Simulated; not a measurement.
How long does CCSD(T) take for C4HF7O?

C4HF7O (SMILES FC1OC(F)(F)C(F)(F)C1(F)F) has 13 atoms, and is taken here as neutral and with spin multiplicity 1. A run at the CCSD(T)/def2-TZVPP level (386 basis functions) needed 35 s, on one NVIDIA H100 GPU and 4 threads of an AMD EPYC 7R13 (Zen 3).

Neighbour distances: C–F 1.32 to 1.35 Å, C–O 1.38 to 1.40 Å, C–C 1.55 Å, C–H 1.09 Å. Single points, computed with an electronic-structure code. Each run used one NVIDIA H100 GPU and 4 threads of an AMD EPYC 7R13 (Zen 3).

Method      Basis                       Energy (hartree)  Correlation energy (hartree)  HOMO–LUMO gap (eV)  Dipole (D)  Wall time  Notes
BLYP-D4     def2-TZVPP (386 functions)  −927.45270        –                             7.28                –           2.7 s
revPBE-D4   def2-TZVPP (386 functions)  −927.27321        –                             7.22                –           2.6 s
B97M-V      def2-TZVPP (386 functions)  −927.27870        –                             8.08                –           4.0 s
r²SCAN-D4   def2-TZVPP (386 functions)  −927.15491        –                             7.84                1.47        2.6 s      also forces
HSE06-D4    def2-TZVPP (386 functions)  −926.60821        –                             9.23                –           2.9 s
PBE0-D4     def2-TZVPP (386 functions)  −926.64700        –                             10.03               –           2.3 s
r²SCAN0-D4  def2-TZVPP (386 functions)  −927.02897        –                             10.46               –           2.4 s
PBE-QIDH    def2-TZVPP (386 functions)  −926.51634        –                             –                   –           2.7 s      12 frozen orbitals
MP2         def2-QZVPP (714 functions)  −926.21960        −2.80379                      –                   –           6.5 s      12 frozen orbitals
RPA@PBE     def2-TZVPP (386 functions)  −927.07273        −3.85222                      –                   –           4.7 s      12 frozen orbitals
CCSD(T)     def2-TZVPP (386 functions)  −926.05288        −2.67592                      –                   –           35 s       12 frozen orbitals

No ratio to BLYP-D4/def2-TZVPP is drawn for the higher levels, because of different settings or a GPU on a shared host.

The CCSD(T)/def2-TZVPP run was launched with:
    dft run in.yaml --threads 4 --pin off --events-out ev --progress --plain --max-ram 46080MiB --backend cuda --devices 0, --max-vram 37GiB

Each time is the wall time of a single run on a host shared with other jobs, which makes it rough. Other jobs may have used the GPU too. The times of the program are those of a development build of December 2026. Unless noted, its times include a search for a lower state from other starts. The results hold for the settings shown, and need not be converged.
